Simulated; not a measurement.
# SrCdS2 at 3 levels of theory: results, times and hardware

The system is a crystal of composition SrCdS2. A run at the HSE06 level (4 atoms, 4×4×4 k mesh) needed 57 s, on 2 threads of an Arm Neoverse V2.

Cell: 4 atoms, space group P4/mmm, edges of 4.089, 4.089 and 5.770 Å, angles of 90°, 24.12 Å³ per atom. Single points with forces and stress, computed with an electronic-structure code. Settings: no spin polarisation.

| Method | Basis | k mesh | Gap (eV) | Pressure (GPa) | Wall time | Hardware | Notes |
| --- | --- | --- | --- | --- | --- | --- | --- |
| PBE | PAW, 420 eV | 6×6×4 | 0.08 | 1.0 | 3.9 s | 2 threads, Arm Neoverse V2 | also bands on a path |
| r²SCAN | PAW, 500 eV | 4×4×4 | 0.54 | 0.0 | 8.0 s | 4 threads, Intel Xeon Platinum 8488C (Sapphire Rapids) |  |
| HSE06 | PAW, 420 eV | 4×4×4 | 0.95 | −0.2 | 57 s | 2 threads, Arm Neoverse V2 | also bands on a path and fields on a grid |

No ratio to PBE is drawn for r²SCAN or HSE06, since the runs differ in hardware or settings.

Starting cell: 4 atoms, space group P4/mmm, edges of 4.111, 4.111 and 5.801 Å, angles of 90°, 24.51 Å³ per atom. Relaxation of cell and atoms, run with an electronic-structure code. Settings: plane waves to 500 eV with PAW; a 6×6×4 k mesh; no spin polarisation. r²SCAN took 15 s on 2 threads of an Arm Neoverse V2. Result: relaxed volume 24.12 Å³/atom, gap 0.55 eV.

The HSE06 run was launched with `dft run input.yaml --threads 2 --pin off --max-ram 2211MiB --backend cpu --events-out ev --progress --plain --runs-dir out`.

Times are wall-clock times, each measured once on a shared host, where other jobs can slow it. The program was a development build of December 2026, and later builds may differ in speed. Gaps are read on the k mesh, which can miss the band edges. The results hold for the settings shown, and need not be converged.
